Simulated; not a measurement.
# How long does CCSD(T) take for CH4AlS?

CH4AlS has 7 atoms, and is taken here as neutral and with spin multiplicity 2. A run at the CCSD(T)/def2-TZVPP level (171 basis functions) took 84 s, on 2 threads of an Arm Neoverse V2.

Neighbour distances include: Al–S 2.26 Å, C–S 1.72 Å, Al–C 2.19 Å, Al–H 1.58 Å. Single points, run with an electronic-structure code. Settings: def2-TZVPP (171 functions); unrestricted. Hardware for each run: 2 threads of an Arm Neoverse V2.
- PBE-D4: 3.4 s; energy −680.77083 hartree
- r²SCAN-D4: 7.0 s; energy −681.05623 hartree
- B3LYP-D4: 4.5 s; energy −681.18533 hartree
- PBE0-D4: 4.4 s; energy −680.83236 hartree
- ωB97M-V: 15 s; energy −681.06420 hartree
- CCSD(T) (11 frozen orbitals): 84 s; energy −680.12938 hartree, correlation energy −0.47807 hartree

No ratio to PBE-D4 is drawn for the higher levels, because of different settings or searches for a lower state.

The CCSD(T) run was launched with `dft run in.yaml --threads 2 --pin off --events-out ev --progress --plain --max-ram 4352MiB`.

Each time is the wall time of a single run on a host shared with other jobs, which makes it rough. The program was a development build of December 2026, and later builds may differ in speed. Unless noted, its times include a search for a lower state from other starts. The results hold for the settings shown, and need not be converged.
